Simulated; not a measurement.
# What HF and r²SCAN cost for AlN2HSeF

AlN2HSeF has 6 atoms, and is taken here as neutral and with spin multiplicity 2. A run at the r²SCAN-D4/def2-SVP level (97 basis functions) finished in 3.9 s, on 2 threads of an Arm Neoverse V1.

Neighbour distances include: Al–Se 2.55 Å, N–Se 1.74 to 1.86 Å, Al–F 1.64 Å, Al–N 1.82 to 1.85 Å. Single points, computed with an electronic-structure code. Settings: unrestricted. Hardware for each run: 2 threads of an Arm Neoverse V1.

| Method | Basis | Energy (hartree) | Wall time | Notes |
| --- | --- | --- | --- | --- |
| r²SCAN-D4 | def2-SVP (97 functions) | −2853.31027 | 3.9 s | no search from other starts |
| HF | STO-3G (43 functions) | −2818.68623 | 0.40 s |  |

No cost ratio is given, since the runs differ in settings.

The r²SCAN-D4/def2-SVP run was launched with `dft run input.yaml --threads 2 --pin off --max-ram 4350MiB --events-out events.jsonl --progress --plain --runs-dir runs`.

Times are wall-clock times, each measured once on a host shared with other jobs, which makes it rough. The program was a development build of December 2026, and later builds may differ in speed. Unless noted, its times include a search for a lower state from other starts. Results belong to these settings; their convergence is not shown here.
